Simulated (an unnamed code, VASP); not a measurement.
# BaMgH4 at 2 levels of theory: results, times and hardware

The system is a crystal of composition BaMgH4. A relaxation of cell and atoms at the r²SCAN+rVV10 level (6 atoms, 6×6×6 k mesh) took 72 min in VASP, with 1 MPI rank on an Intel Xeon (Emerald Rapids).

Starting cell: 6 atoms, space group I4, edges of 5.138 Å, angles of 115.7°, 115.7° and 97.6°, 16.86 Å³ per atom. Relaxation of cell and atoms, run with VASP 6.6.1. Settings: plane waves to 660 eV with PAW (Ba_sv, H, Mg); a 6×6×6 k mesh; no spin polarisation. r²SCAN+rVV10 took 72 min with 1 MPI rank on an Intel Xeon (Emerald Rapids). Result: relaxed volume 18.31 Å³/atom, gap 0.98 eV.

The time of r²SCAN+rVV10 includes a first relaxation with PBE, which took 11 min.

Starting cell: 6 atoms, space group I4, edges of 4.977 Å, angles of 98.9°, 98.9° and 133.7°, 13.65 Å³ per atom. Relaxation of cell and atoms, run with the unnamed code. Settings: plane waves to 420 eV with PAW; a 6×6×6 k mesh; no spin polarisation; PBEsol. Result: relaxed volume 16.86 Å³/atom, gap 0.20 eV.

Each step of the r²SCAN+rVV10 run was launched with `mpirun -np 1 vasp_std > vasp.out`.

Times are wall-clock times, each measured once on a shared host, where other jobs can slow it. Gaps are read on the k mesh, which can miss the band edges. The results hold for the settings shown, and need not be converged.
